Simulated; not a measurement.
# C5H5GaO2 at 3 levels of theory: results, times and hardware

C5H5GaO2 (SMILES C#CC1=[O+][GaH2-][O]C=C1) has 13 atoms, and is taken here as neutral and with spin multiplicity 1. A run at the CCSD(T)/def2-SVP level (155 basis functions) needed 56 s, on 4 threads of an Arm Neoverse V2. Every run below took under a minute.

Neighbour distances include: Ga–O 1.97 to 1.98 Å, C–O 1.27 to 1.28 Å, C–C 1.21 to 1.45 Å, Ga–H 1.56 Å. Single points, computed with an electronic-structure code. Each one ran with 4 threads of an Arm Neoverse V2.

| Method | Basis | Energy (hartree) | Correlation energy (hartree) | Wall time | Notes |
| --- | --- | --- | --- | --- | --- |
| MP2 | def2-TZVPP (335 functions) | −2266.78002 | −1.45415 | 11 s | 16 frozen orbitals |
| CCSD(T) | def2-SVP (155 functions) | −2265.96813 | −1.28497 | 56 s | 16 frozen orbitals |

No ratio is drawn from the two times, since the runs differ in settings.

Another geometry was used too. Neighbour distances include: Ga–O 1.93 to 1.94 Å, C–O 1.27 Å, C–C 1.20 to 1.43 Å, Ga–H 1.53 Å. Single point, computed with an electronic-structure code. Settings: def2-SVP (155 functions); no search from other starts. r²SCAN-D4 took 2.3 s on 4 threads of an Arm Neoverse V2. Result: energy −2268.10734 hartree.

The CCSD(T)/def2-SVP run was launched with `dft run input.yaml --threads 4 --pin off --max-ram 7830MiB --events-out events.jsonl --progress --plain --runs-dir runs`.

Times are wall-clock times, each measured once on a shared host, where other jobs can slow it. The times of the program are those of a development build of December 2026. Unless noted, its times include a search for a lower state from other starts. The results hold for the settings shown, and need not be converged.
